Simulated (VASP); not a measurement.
# The cost of calculations on Na2LiScCl6

The system is a crystal of composition Na2LiScCl6. A run at the r²SCAN level (10 atoms, 4×4×4 k mesh) needed 7.7 min in VASP, with 1 MPI rank on an AMD EPYC 9R14 (Zen 4).

Cell: 10 atoms, space group Fm-3m, edges of 7.058 Å, angles of 60°, 24.87 Å³ per atom. Single point with forces, stress and fields on a grid, computed with VASP 6.6.1. Settings: plane waves to 520 eV with PAW (Cl, Li_sv, Na_pv, Sc_sv); a 4×4×4 k mesh; no spin polarisation. r²SCAN took 7.7 min with 1 MPI rank on an AMD EPYC 9R14 (Zen 4). Result: gap 4.24 eV.

The time of r²SCAN includes a first step with PBE, which took 86 s. A busy host probably lengthened the run of r²SCAN.

Cell: 10 atoms, space group Fm-3m, edges of 7.058 Å, angles of 60°, 24.87 Å³ per atom. Single point with forces and stress, run with VASP 6.6.1. Settings: plane waves to 750 eV with PAW (Cl, Li_sv, Na_pv, Sc_sv); a 3×3×3 k mesh; no spin polarisation. LDA took 3.7 min with 1 MPI rank on an Intel Xeon Platinum 8259CL (Cascade Lake). Result: gap 3.58 eV, pressure −3.0 GPa, largest force 0.171 eV/Å.

Each step of the r²SCAN run was launched with `mpirun -np 1 vasp_std > vasp.out`.

Times are wall-clock times, each measured once on a host shared with other jobs, which makes it rough. Gaps are read on the k mesh, which can miss the band edges. Results belong to these settings; their convergence is not shown here.
